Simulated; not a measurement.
# Cd16AsS15 at 2 levels of theory: results, times and hardware

The system is a supercell of composition Cd16AsS15. A run at the HSE06 level (32 atoms, 1×1×1 shifted k mesh) finished in 26 s, on one NVIDIA H100 GPU and 4 threads of an AMD EPYC 7R13 (Zen 3). Every run below took under five minutes.

Cell: 32 atoms, edges of 8.247, 8.247 and 13.421 Å, angles of 90°, 90° and 120°, 24.70 Å³ per atom. Single points with forces, populations and analysis of states, run with an electronic-structure code. Settings: a 1×1×1 shifted k mesh; spin-polarised; symmetry off.

| Method | Basis | Gap (eV) | Largest force (eV/Å) | Net moment (μB) | Wall time | Hardware |
| --- | --- | --- | --- | --- | --- | --- |
| r²SCAN | PAW, 500 eV | 0.54 | 0.062 | 1.00 | 96 s | 4 threads, AMD EPYC 7R13 (Zen 3) |
| HSE06 | PAW, 420 eV | – | 0.147 | – | 26 s | 1 × NVIDIA H100 + 4 threads, AMD EPYC 7R13 (Zen 3) |

No cost ratio is given, since the runs differ in hardware and settings. At one k point in this cell, the results of HSE06 may be off.

The HSE06 run was launched with `dft run in.yaml --threads 4 --pin off --max-ram 38950MiB --runs-dir r --events-out ev --progress --plain --backend cuda --devices 0, --max-vram 37GiB`.

Times are wall-clock times, each measured once on a shared host, where other jobs can slow it. Other jobs may have used the GPU too. The program was a development build of December 2026, and later builds may differ in speed. With spin, its times can include a search for a lower state. Gaps lie between the cell's highest filled and lowest empty level on the k mesh. The 1×1×1 mesh is coarse, and a denser one would cost more. Results belong to these settings; their convergence is not shown here.
